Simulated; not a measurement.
# How long does CCSD(T) take for C3H8FInO?

C3H8FInO (SMILES CC(C)[O][InH][F]) has 14 atoms, and is taken here as neutral and with spin multiplicity 1. A run at the CCSD(T)/def2-TZVPP level (317 basis functions) finished in 13 s, on one NVIDIA H100 GPU and 2 threads of an AMD EPYC 7R13 (Zen 3).

Neighbour distances include: In–F 1.95 Å, In–O 1.97 Å, C–O 1.41 Å, C–C 1.52 Å. Single points, run with an electronic-structure code. Settings: core potential. Each one ran with one NVIDIA H100 GPU and 2 threads of an AMD EPYC 7R13 (Zen 3).

| Method | Basis | Energy (hartree) | Correlation energy (hartree) | HOMO–LUMO gap (eV) | Dipole (D) | Wall time | Notes |
| --- | --- | --- | --- | --- | --- | --- | --- |
| PBE-D4 | def2-TZVPP (317 functions) | −484.16156 | – | 4.27 | 3.90 | 7.0 s | also forces |
| r²SCAN-D4 | def2-TZVPP (317 functions) | −484.41645 | – | 4.83 | 4.03 | 11 s | also forces |
| B3LYP-D4 | def2-TZVPP (317 functions) | −484.58496 | – | 6.03 | 4.11 | 4.1 s | also forces |
| PBE0-D4 | def2-TZVPP (317 functions) | −484.17627 | – | 6.54 | – | 9.0 s |  |
| ωB97X-V | def2-TZVPP (317 functions) | −484.38278 | – | 10.75 | – | 9.0 s |  |
| B2PLYP | def2-TZVPP (317 functions) | −484.06394 | – | – | – | 5.5 s | 9 frozen orbitals |
| MP2 | def2-QZVPP (607 functions) | −483.51391 | −1.57329 | – | – | 10 s | 9 frozen orbitals |
| CCSD(T) | def2-TZVPP (317 functions) | −483.30825 | −1.38388 | – | – | 13 s | 9 frozen orbitals |

No ratio to PBE-D4/def2-TZVPP is drawn for the higher levels, because of different settings or a GPU on a shared host.

The CCSD(T)/def2-TZVPP run was launched with `dft run in.yaml --threads 2 --pin off --events-out ev --progress --plain --max-ram 32768MiB --backend cuda --devices 0, --max-vram 18GiB`.

Times are wall-clock times, each measured once on a host shared with other jobs, which makes it rough. Other jobs may have used the GPU too. The times of the program are those of a development build of December 2026. Unless noted, its times include a search for a lower state from other starts. The results hold for the settings shown, and need not be converged.
